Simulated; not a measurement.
# The cost of calculations on CH5F3GeSSi

CH5F3GeSSi (SMILES F[C](F)(F)[GeH2][SiH2]S) has 12 atoms, and is taken here as neutral and with spin multiplicity 1. A run at the CCSD(T)/def2-SVP level (149 basis functions) finished in 2.7 min, on 2 threads of an Intel Xeon at 2.5 GHz (Skylake/Cascade Lake). Every run below took under five minutes.

Neighbour distances include: Ge–Si 2.39 Å, Ge–C 2.02 Å, Si–S 2.17 Å, C–F 1.35 to 1.36 Å. Single points, computed with an electronic-structure code. Each run used 2 threads of an Intel Xeon at 2.5 GHz (Skylake/Cascade Lake).
- MP2 (def2-TZVPP, 326 functions; 23 frozen orbitals): 57 s; energy −3102.58635 hartree, correlation energy −1.46126 hartree
- CCSD(T) (def2-SVP, 149 functions; 23 frozen orbitals): 2.7 min; energy −3101.41658 hartree, correlation energy −1.21980 hartree

No cost ratio is given, since the runs differ in settings.

Another geometry was used too. Neighbour distances include: Ge–Si 2.35 Å, Ge–C 2.00 Å, Si–S 2.14 Å, C–F 1.34 to 1.35 Å. Single point, computed with an electronic-structure code. Settings: def2-SVP (149 functions); no search from other starts. r²SCAN-D4 took 8.7 s on 2 threads of an Intel Xeon at 2.5 GHz (Skylake/Cascade Lake). Result: energy −3104.41503 hartree, HOMO–LUMO gap 5.30 eV.

The CCSD(T)/def2-SVP run was launched with `dft run input.yaml --threads 2 --pin off --max-ram 5220MiB --events-out events.jsonl --progress --plain --runs-dir runs`.

Each time is the wall time of a single run on a shared host, where other jobs can slow it. The times of the program are those of a development build of December 2026. Unless noted, its times include a search for a lower state from other starts. The results hold for the settings shown, and need not be converged.
